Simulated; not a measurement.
# Ti4S8 at 2 levels of theory: results, times and hardware

The system is a slab of composition Ti4S8. A run at the r²SCAN+rVV10 level (12 atoms, 6×6×1 k mesh) finished in 2.0 min, on 4 threads of an Intel Xeon Platinum 8488C (Sapphire Rapids). Every run below took under five minutes.

Cell: 12 atoms, edges of 6.716, 6.716 and 24.240 Å, angles of 90°, 90° and 120°. Single points with forces and fields on a grid, run with an electronic-structure code. Settings: a 6×6×1 k mesh; no spin polarisation. Each run used 4 threads of an Intel Xeon Platinum 8488C (Sapphire Rapids).

| Method | Basis | Gap (eV) | Largest force (eV/Å) | Wall time |
| --- | --- | --- | --- | --- |
| PBE | PAW (an earlier set), 420 eV | none | 0.247 | 35 s |
| r²SCAN+rVV10 | PAW (an earlier set), 500 eV | 0.09 | 0.083 | 2.0 min |

No ratio is drawn from the two times, since the runs differ in settings.

The r²SCAN+rVV10 run was launched with `dft run input.yaml --threads 4 --pin off --max-ram 12288MiB --backend cpu --events-out ev --progress --plain --runs-dir out`.

Times are wall-clock times, each measured once on a shared host, where other jobs can slow it. The program was a development build of December 2026, and later builds may differ in speed. Gaps lie between the cell's highest filled and lowest empty level on the k mesh. Results belong to these settings; their convergence is not shown here.
